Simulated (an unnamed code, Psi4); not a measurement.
# What CCSD(T) cost for InNH4S2

InNH4S2 (SMILES [NH2][In]([SH])[SH]) has 8 atoms, and is taken here as neutral and with spin multiplicity 1. A run at the CCSD(T)/def2-TZVPP level (221 basis functions) finished in 85 s in the unnamed code, on 4 threads of an AMD EPYC 7R43 (Zen 3).

Neighbour distances: In–S 2.38 Å, In–N 2.01 Å, S–H 1.34 Å, N–H 1.01 Å. Single points, run with the unnamed code. Settings: core potential. Each run used 4 threads of an AMD EPYC 7R43 (Zen 3).

| Method | Basis | Energy (hartree) | Correlation energy (hartree) | HOMO–LUMO gap (eV) | Dipole (D) | Wall time | Notes |
| --- | --- | --- | --- | --- | --- | --- | --- |
| LDA | def2-TZVPP (221 functions) | −1040.28330 | – | 3.73 | – | 1.1 s |  |
| revPBE-D4 | def2-TZVPP (221 functions) | −1043.71367 | – | 3.87 | – | 1.6 s |  |
| B97M-V | def2-TZVPP (221 functions) | −1043.59887 | – | 4.33 | – | 6.0 s |  |
| r²SCAN-D4 | def2-TZVPP (221 functions) | −1043.79866 | – | 4.34 | 0.97 | 3.8 s | also forces |
| HSE06-D4 | def2-TZVPP (221 functions) | −1043.45463 | – | 5.24 | – | 3.0 s |  |
| PBE0-D4 | def2-TZVPP (221 functions) | −1043.47381 | – | 6.01 | – | 2.3 s |  |
| r²SCANh-D4 | def2-TZVPP (221 functions) | −1043.77772 | – | 5.14 | – | 4.1 s |  |
| PBE-QIDH | def2-TZVPP (221 functions) | −1043.08640 | – | – | – | 4.8 s | 15 frozen orbitals |
| MP2 | def2-QZVPP (399 functions) | −1042.30565 | −1.09428 | – | – | 12 s | 15 frozen orbitals |
| RPA@PBE | def2-TZVPP (221 functions) | −1042.47350 | −1.34942 | – | – | 5.5 s | 15 frozen orbitals |
| CCSD(T) | def2-TZVPP (221 functions) | −1042.11235 | −0.92775 | – | – | 85 s | 15 frozen orbitals |

With matching settings and hardware, PBE-QIDH/def2-TZVPP took about 4.3 times as long as LDA/def2-TZVPP, RPA@PBE/def2-TZVPP about 5.0 times and CCSD(T)/def2-TZVPP about 77 times. No ratio to LDA/def2-TZVPP is drawn for r²SCAN-D4/def2-TZVPP or MP2/def2-QZVPP, since the runs differ in settings.

Neighbour distances at the start: In–S 2.42 Å, In–N 2.07 Å, S–H 1.32 to 1.33 Å, N–H 1.02 Å. Geometry optimisation, computed with the unnamed code. Settings: def2-TZVP (179 functions); core potential. PBE0-D4 took 15 s on one NVIDIA H100 GPU and 2 threads of an AMD EPYC 7R13 (Zen 3). Result: energy −1043.47054 hartree, dipole 1.92 D.

Neighbour distances: In–S 2.38 Å, In–N 2.01 Å, S–H 1.34 Å, N–H 1.01 Å. Single points, computed with Psi4 1.11. Settings: density fitting; core potential. Each one ran with 2 threads of an Intel Xeon 6975P-C (Granite Rapids).

| Method | Basis | Energy (hartree) | Correlation energy (hartree) | HOMO–LUMO gap (eV) | Dipole (D) | Notes |
| --- | --- | --- | --- | --- | --- | --- |
| PBE-D4 | def2-TZVPP (221 functions) | −1043.40753 | – | 3.83 | 0.98 |  |
| r²SCAN-D4 | def2-TZVPP (221 functions) | −1043.79895 | – | 4.34 | 0.98 |  |
| ωB97M-V | def2-TZVPP (221 functions) | −1043.68866 | – | 10.09 | 1.04 |  |
| MP2 | def2-QZVPP (399 functions) | −1042.30522 | −1.09401 | – | – | 15 frozen orbitals; density fitting for correlation |
| CCSD(T) | def2-TZVPP (221 functions) | −1042.11302 | −0.92854 | – | – | 15 frozen orbitals; density fitting for correlation |

No ratio to PBE-D4/def2-TZVPP is drawn for the higher levels, since the runs differ in settings.

The CCSD(T)/def2-TZVPP (unnamed code) run was launched with `dft run in.yaml --threads 4 --pin off --events-out ev --progress --plain --max-ram 10444MiB`.

Times are wall-clock times, each measured once on a shared host, where other jobs can slow it. Other jobs may have used the GPU too. The unnamed code was a development build of December 2026, and later builds may differ in speed. Unless noted, its times include a search for a lower state from other starts. The results hold for the settings shown, and need not be converged.
